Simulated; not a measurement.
# Timings for PdP2: PBE, HSE06 and more

The system is a crystal of composition PdP2. A run at the HSE06 level (6 atoms, 4×4×4 k mesh) took 93 s, on 4 threads of an Arm Neoverse V1.

Cell: 6 atoms, space group C2/c, edges of 4.525, 4.525 and 5.886 Å, angles of 113.6°, 113.6° and 80.8°, 16.87 Å³ per atom. Single points with forces, stress and bands on a path, computed with an electronic-structure code. Settings: no spin polarisation. Each one ran with 4 threads of an Arm Neoverse V1.

| Method | Basis | k mesh | Gap (eV) | Pressure (GPa) | Largest force (eV/Å) | Wall time | Notes |
| --- | --- | --- | --- | --- | --- | --- | --- |
| PBE | PAW, 420 eV | 6×6×6 | 0.46 | 1.9 | 0.104 | 7.4 s | also fields on a grid |
| r²SCAN | PAW, 500 eV | 6×6×6 | 0.66 | 0.0 | 0.002 | 11 s |  |
| HF | PAW, 420 eV | 4×4×4 | 6.47 | 7.7 | 0.854 | 1.9 min |  |
| HSE06 | PAW, 420 eV | 4×4×4 | 1.31 | −1.5 | 0.055 | 93 s | also fields on a grid |
| PBE0 | PAW, 420 eV | 4×4×4 | 1.92 | −1.5 | 0.066 | 92 s |  |

On like hardware and at like settings, PBE0 took about 0.80 times as long as HF. A ratio under one can come from fewer iterations or a quieter host. No ratio to HF is drawn for HSE06, since the runs differ in settings.

Starting cell: 6 atoms, space group C2/c, edges of 4.553, 4.553 and 5.911 Å, angles of 113.7°, 113.7° and 80.6°, 17.13 Å³ per atom. Relaxations of cell and atoms, run with an electronic-structure code. Settings: a 6×6×6 k mesh; no spin polarisation. Each run used 4 threads of an Arm Neoverse V1.

| Method | Basis | Relaxed volume (Å³/atom) | Gap (eV) | Wall time | Notes |
| --- | --- | --- | --- | --- | --- |
| PBEsol | PAW, 420 eV | 16.39 | 0.38 | 21 s |  |
| r²SCAN | PAW, 500 eV | 16.87 | 0.66 | 46 s | also fields on a grid |

No cost ratio is given, since the runs differ in settings.

The HSE06 run was launched with `dft run input.yaml --threads 4 --pin off --max-ram 5529MiB --backend cpu --events-out ev --progress --plain --runs-dir out`.

Each time is the wall time of a single run on a shared host, where other jobs can slow it. The program was a development build of December 2026, and later builds may differ in speed. Gaps are read on the k mesh, which can miss the band edges. Results belong to these settings; their convergence is not shown here.
